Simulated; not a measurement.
# What HF and r²SCAN cost for CH4NS

CH4NS (SMILES C1[NH2+]S1) has 7 atoms, and is taken here with a charge of +1 and with spin multiplicity 1. A run at the r²SCAN-D4/def2-SVP level (66 basis functions) needed 2.2 s, on 1 thread of an Intel Xeon at 2.5 GHz (Skylake/Cascade Lake). Every run below took under ten seconds.

Neighbour distances include: N–S 1.79 Å, C–S 1.78 Å, C–N 1.45 Å, N–H 1.03 Å. Single points, computed with an electronic-structure code. Hardware for each run: 1 thread of an Intel Xeon at 2.5 GHz (Skylake/Cascade Lake).

| Method | Basis | Energy (hartree) | Wall time | Notes |
| --- | --- | --- | --- | --- |
| r²SCAN-D4 | def2-SVP (66 functions) | −492.84885 | 2.2 s | no search from other starts |
| HF | STO-3G (23 functions) | −486.42352 | 0.29 s |  |

No ratio is drawn from the two times, since the runs differ in settings.

The r²SCAN-D4/def2-SVP run was launched with `dft run input.yaml --threads 1 --pin off --max-ram 2610MiB --events-out events.jsonl --progress --plain --runs-dir runs`.

Times are wall-clock times, each measured once on a host shared with other jobs, which makes it rough. The times of the program are those of a development build of December 2026. Unless noted, its times include a search for a lower state from other starts. The results hold for the settings shown, and need not be converged.
